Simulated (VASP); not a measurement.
# How long does r²SCAN take for LiOsF?

The system is a crystal of composition LiOsF. A run at the r²SCAN level (3 atoms, 14×14×12 k mesh) took 7.9 min in VASP, with 1 MPI rank on an Intel Xeon.

Cell: 3 atoms, space group P-6m2, edges of 3.554, 3.554 and 3.511 Å, angles of 90°, 90° and 120°, 12.80 Å³ per atom. Single points with forces and stress, computed with VASP 6.6.1.
- PBEsol+U+SOC (plane waves to 750 eV with PAW (F, Li_sv, Os); 7×7×6 mesh; U = 2 eV on Os; noncollinear spin; also populations): 1.8 min with 1 MPI rank on an AMD EPYC 9R14 (Zen 4); pressure 9.6 GPa
- r²SCAN (plane waves to 830 eV with PAW (F, Li_sv, Os); 14×14×12 mesh; no spin polarisation; also fields on a grid): 7.9 min with 1 MPI rank on an Intel Xeon; no gap, pressure 10.0 GPa

No cost ratio is given, since the runs differ in hardware and settings. The time of r²SCAN includes a first step with PBE, which took 95 s.

The starting cell is the same as above. Relaxation of cell and atoms, computed with VASP 6.6.1. Settings: plane waves to 600 eV with PAW (F, Li_sv, Os); a 9×9×8 k mesh; no spin polarisation. r²SCAN took 22 min with 1 MPI rank on an Intel Xeon 6975P-C (Granite Rapids). Result: relaxed volume 12.23 Å³/atom, no gap.

Each step of the r²SCAN (single point) run was launched with `mpirun -np 1 vasp_std > vasp.out`.

Each time is the wall time of a single run on a shared host, where other jobs can slow it. The results hold for the settings shown, and need not be converged.
